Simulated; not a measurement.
# How long does PBE0 take for CH4BF?

CH4BF (SMILES CBF) has 7 atoms, and is taken here as neutral and with spin multiplicity 3, which need not be its ground state. A run at the PBE0/def2-TZVPD level (150 basis functions) needed 2.8 s, on 2 threads of an Arm Neoverse V1.

Neighbour distances: B–F 1.33 Å, B–C 1.55 Å, C–H 1.09 to 1.10 Å, B–H 1.20 Å. Single point, run with an electronic-structure code. Settings: def2-TZVPD (150 functions); unrestricted. PBE0 took 2.8 s on 2 threads of an Arm Neoverse V1. Result: energy −164.92896 hartree.

Neighbour distances: B–F 1.33 Å, B–C 1.55 Å, C–H 1.09 to 1.10 Å, B–H 1.20 Å. Single point with forces, run with an electronic-structure code. Settings: cc-pVDZ (62 functions); unrestricted. r²SCAN-D4 took 5.5 s on 2 threads of an AMD EPYC 7R13 (Zen 3). Result: energy −164.96538 hartree, dipole 1.65 D.

The PBE0/def2-TZVPD run was launched with `dft run input.yaml --threads 2 --pin off --max-ram 4350MiB --events-out events.jsonl --progress --plain --runs-dir runs`.

Each time is the wall time of a single run on a shared host, where other jobs can slow it. The times of the program are those of a development build of December 2026. Unless noted, its times include a search for a lower state from other starts. Results belong to these settings; their convergence is not shown here.
